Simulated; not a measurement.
# CH8GeO: results and run times by method

CH8GeO has 11 atoms, and is taken here as neutral and with spin multiplicity 1. A run at the CCSD(T)/def2-TZVPP level (222 basis functions) finished in 1.7 min, on 4 threads of an Arm Neoverse V2. Every run below took under five minutes.

Neighbour distances: Ge–O 1.78 Å, Ge–H 1.53 to 1.54 Å, O–H 0.96 Å, C–H 1.09 Å. No bond of normal length joins GeH4O and CH4, which come within 2.68 Å. The geometry need not be a minimum. Single points, run with an electronic-structure code. Hardware for each run: 4 threads of an Arm Neoverse V2.

| Method | Basis | Energy (hartree) | Correlation energy (hartree) | HOMO–LUMO gap (eV) | Wall time | Notes |
| --- | --- | --- | --- | --- | --- | --- |
| LDA | def2-TZVPP (222 functions) | −2191.05678 | – | – | 0.96 s |  |
| PBE-D4 | def2-TZVPP (222 functions) | −2194.74027 | – | – | 1.5 s |  |
| B97M-V | def2-TZVPP (222 functions) | −2194.79851 | – | – | 7.0 s |  |
| r²SCAN-D4 | def2-TZVPP (222 functions) | −2195.13016 | – | – | 3.0 s |  |
| HF | STO-3G (36 functions) | −2167.64621 | – | – | 0.10 s |  |
| B3LYP-D4 | def2-TZVPP (222 functions) | −2195.27444 | – | – | 1.9 s |  |
| PBE0-D4 | def2-TZVPP (222 functions) | −2194.80844 | – | 8.53 | 2.2 s |  |
| ωB97M-V | def2-TZVPP (222 functions) | −2195.01758 | – | – | 6.5 s |  |
| B2PLYP | def2-TZVPP (222 functions) | −2194.74319 | – | – | 3.7 s | 11 frozen orbitals |
| MP2 | def2-QZVPP (443 functions) | −2193.87681 | −1.00850 | – | 17 s | 11 frozen orbitals |
| RPA@PBE | def2-TZVPP (222 functions) | −2193.94714 | −1.17901 | – | 4.2 s | 11 frozen orbitals |
| CCSD(T) | def2-TZVPP (222 functions) | −2193.59108 | −0.77143 | – | 1.7 min | 11 frozen orbitals |

With matching settings and hardware, B2PLYP/def2-TZVPP took about 2.4 times as long as PBE-D4/def2-TZVPP, RPA@PBE/def2-TZVPP about 2.8 times and CCSD(T)/def2-TZVPP about 70 times. No ratio to PBE-D4/def2-TZVPP is drawn for MP2/def2-QZVPP, since the runs differ in settings.

The CCSD(T)/def2-TZVPP run was launched with `dft run in.yaml --threads 4 --pin off --events-out ev --progress --plain --max-ram 9574MiB`.

Times are wall-clock times, each measured once on a shared host, where other jobs can slow it. The program was a development build of December 2026, and later builds may differ in speed. Unless noted, its times include a search for a lower state from other starts. Results belong to these settings; their convergence is not shown here.
